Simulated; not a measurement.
# What PBE and CCSD(T) cost for LiSiH4

LiSiH4 has 6 atoms, and is taken here with a charge of +1 and with spin multiplicity 1. A run at the CCSD(T)/def2-TZVPPD level (138 basis functions) needed 3.7 s, on 2 threads of an Arm Neoverse V2. Every run below took under ten seconds.

Neighbour distances: Si–H 1.48 to 1.53 Å, Li–H 1.76 Å. Single points, computed with an electronic-structure code. Each one ran with 2 threads of an Arm Neoverse V2.

| Method | Basis | Energy (hartree) | Correlation energy (hartree) | HOMO–LUMO gap (eV) | Wall time | Notes |
| --- | --- | --- | --- | --- | --- | --- |
| BLYP-D4 | def2-TZVPPD (138 functions) | −299.18193 | – | – | 1.1 s |  |
| PBE-D4 | def2-TZVPPD (138 functions) | −299.00285 | – | – | 0.85 s |  |
| B97M-V | def2-TZVPPD (138 functions) | −299.14437 | – | – | 3.5 s |  |
| r²SCAN-D4 | def2-TZVPPD (138 functions) | −299.15567 | – | – | 1.9 s |  |
| HF | STO-3G (18 functions) | −295.08968 | – | – | 0.05 s |  |
| B3LYP-D4 | def2-TZVPPD (138 functions) | −299.22923 | – | – | 1.4 s |  |
| HSE06-D4 | def2-TZVPPD (138 functions) | −299.03412 | – | – | 1.2 s |  |
| PBE0-D4 | def2-TZVPPD (138 functions) | −299.04244 | – | 8.67 | 1.1 s |  |
| B2PLYP | def2-TZVPPD (138 functions) | −299.05965 | – | – | 1.7 s | 5 frozen orbitals |
| MP2 | def2-QZVPPD (243 functions) | −298.70804 | −0.18324 | – | 3.2 s | 5 frozen orbitals |
| CCSD(T) | def2-TZVPPD (138 functions) | −298.72746 | −0.21219 | – | 3.7 s | 5 frozen orbitals |

With matching settings and hardware, PBE0-D4/def2-TZVPPD took about as long as BLYP-D4/def2-TZVPPD, B2PLYP/def2-TZVPPD about 1.6 times as long and CCSD(T)/def2-TZVPPD about 3.5 times as long. No ratio to BLYP-D4/def2-TZVPPD is drawn for MP2/def2-QZVPPD, since the runs differ in settings.

The CCSD(T)/def2-TZVPPD run was launched with `dft run in.yaml --threads 2 --pin off --events-out ev --progress --plain --max-ram 5222MiB`.

Each time is the wall time of a single run on a shared host, where other jobs can slow it. The program was a development build of December 2026, and later builds may differ in speed. Unless noted, its times include a search for a lower state from other starts. Results belong to these settings; their convergence is not shown here.
